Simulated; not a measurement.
# What PBE and HSE06 cost for Cd27BTe26

The system is a supercell of composition Cd27BTe26 with a charge of −1 per cell. A run at the HSE06 level (54 atoms, 1×1×1 shifted k mesh) took 3.2 min, on one NVIDIA H100 GPU and 2 threads of an AMD EPYC 7R13 (Zen 3), building on an earlier run. Every run below took under five minutes.

Cell: 54 atoms, edges of 13.908 Å, angles of 60°, 35.23 Å³ per atom. Single points with forces, computed with an electronic-structure code. Settings: spin-polarised; total moment held. Hardware for each run: one NVIDIA H100 GPU and 2 threads of an AMD EPYC 7R13 (Zen 3).

| Method | Basis | k mesh | Gap (eV) | Largest force (eV/Å) | Net moment (μB) | Wall time | Notes |
| --- | --- | --- | --- | --- | --- | --- | --- |
| PBE | PAW (an earlier set), 420 eV | 1×1×1 shifted | 0.44 | 0.023 | 2.00 | 6.1 s | started from an earlier run |
| r²SCAN | PAW (an earlier set), 500 eV | 2×2×2 shifted | 0.29 | 0.218 | 2.00 | 32 s |  |
| HSE06 | PAW (an earlier set), 420 eV | 1×1×1 shifted | – | 0.295 | – | 3.2 min | started from an earlier run; also populations, field gradients and analysis of states |

No ratio to PBE is drawn for r²SCAN or HSE06, since the runs differ in settings. At one k point in this cell, the results of HSE06 may be off.

Times are wall-clock times, each measured once on a host shared with other jobs, which makes it rough. Other jobs may have used the GPU too. The program was a development build of December 2026, and later builds may differ in speed. With spin, its times can include a search for a lower state. Gaps lie between the cell's highest filled and lowest empty level on the k mesh. The results hold for the settings shown, and need not be converged.
